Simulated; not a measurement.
# How long does r²SCAN take for Tl3AlP4?

The system is a crystal of composition Tl3AlP4. A relaxation of cell and atoms at the r²SCAN level (8 atoms, 4×4×4 k mesh) needed 84 s, on 2 threads of an Intel Xeon at 2.5 GHz (Skylake/Cascade Lake). Every run below took under five minutes.

Starting cell: 8 atoms, space group P-43m, edges of 5.233 Å, angles of 90°, 17.91 Å³ per atom. Relaxation of cell and atoms, run with an electronic-structure code. Settings: plane waves to 500 eV with PAW; a 4×4×4 k mesh; no spin polarisation. r²SCAN took 84 s on 2 threads of an Intel Xeon at 2.5 GHz (Skylake/Cascade Lake). Result: relaxed volume 25.56 Å³/atom, gap 0.29 eV.

Starting cell: 8 atoms, space group P-43m, edges of 5.236 Å, angles of 90°, 17.94 Å³ per atom. Relaxation of cell and atoms, computed with an electronic-structure code. Settings: plane waves to 420 eV with PAW; a 4×4×4 k mesh; no spin polarisation. PBEsol took 19 s on 2 threads of an Arm Neoverse V2. Result: relaxed volume 25.02 Å³/atom, no gap.

The r²SCAN run was launched with `dft run input.yaml --threads 2 --pin off --max-ram 5120MiB --backend cpu --events-out ev --progress --plain --runs-dir out`.

Times are wall-clock times, each measured once on a host shared with other jobs, which makes it rough. The program was a development build of December 2026, and later builds may differ in speed. Gaps are read on the k mesh, which can miss the band edges. Results belong to these settings; their convergence is not shown here.
